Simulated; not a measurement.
# How long does r²SCAN take for CH3CuO2?

CH3CuO2 has 7 atoms, and is taken here as neutral and with spin multiplicity 1. A run at the r²SCAN-D4/def2-SVP level (88 basis functions) finished in 2.6 s, on 2 threads of an Arm Neoverse N1. Every run below took under ten seconds.

Neighbour distances: C–O 1.14 Å, Cu–H 1.34 to 1.48 Å. No bond of normal length joins CO2 and CuH3, which come within 2.43 Å. Single points, computed with an electronic-structure code. Each run used 2 threads of an Arm Neoverse N1.
- r²SCAN-D4 (def2-SVP, 88 functions; no search from other starts): 2.6 s; energy −1830.30303 hartree
- HF (STO-3G, 36 functions): 1.2 s; energy −1807.05353 hartree

No cost ratio is given, since the runs differ in settings.

The r²SCAN-D4/def2-SVP run was launched with `dft run input.yaml --threads 2 --pin off --max-ram 4350MiB --events-out events.jsonl --progress --plain --runs-dir runs`.

Each time is the wall time of a single run on a shared host, where other jobs can slow it. The times of the program are those of a development build of December 2026. Unless noted, its times include a search for a lower state from other starts. The results hold for the settings shown, and need not be converged.
